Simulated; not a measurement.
# How long does CCSD(T) take for CH3ClFSi?

CH3ClFSi (SMILES C[Si+](F)Cl) has 7 atoms, and is taken here with a charge of +1 and with spin multiplicity 1. A run at the CCSD(T)/def2-TZVP level (154 basis functions) needed 43 s, on 1 thread of an Arm Neoverse V1.

Neighbour distances: Si–Cl 1.97 Å, Si–F 1.58 Å, Si–C 1.82 Å, C–H 1.10 to 1.11 Å. Single points, computed with an electronic-structure code. Each one ran with 1 thread of an Arm Neoverse V1.

| Method | Basis | Energy (hartree) | Correlation energy (hartree) | HOMO–LUMO gap (eV) | Wall time | Notes |
| --- | --- | --- | --- | --- | --- | --- |
| PBE0 | def2-TZVPD (193 functions) | −888.92198 | – | 7.82 | 9.6 s | also forces |
| CCSD(T) | def2-TZVP (154 functions) | −888.15723 | −0.75604 | – | 43 s | 12 frozen orbitals |

No cost ratio is given, since the runs differ in settings.

Another geometry was used too. Neighbour distances: Si–Cl 1.92 Å, Si–F 1.58 Å, Si–C 1.86 Å, C–H 1.09 to 1.10 Å. Single point, run with an electronic-structure code. Settings: def2-SVP (79 functions); no search from other starts. r²SCAN-D4 took 2.2 s on 1 thread of an Arm Neoverse V1. Result: energy −888.77089 hartree.

The CCSD(T)/def2-TZVP run was launched with `dft run input.yaml --threads 1 --pin off --max-ram 2610MiB --events-out events.jsonl --progress --plain --runs-dir runs`.

Times are wall-clock times, each measured once on a shared host, where other jobs can slow it. The times of the program are those of a development build of December 2026. Unless noted, its times include a search for a lower state from other starts. The results hold for the settings shown, and need not be converged.
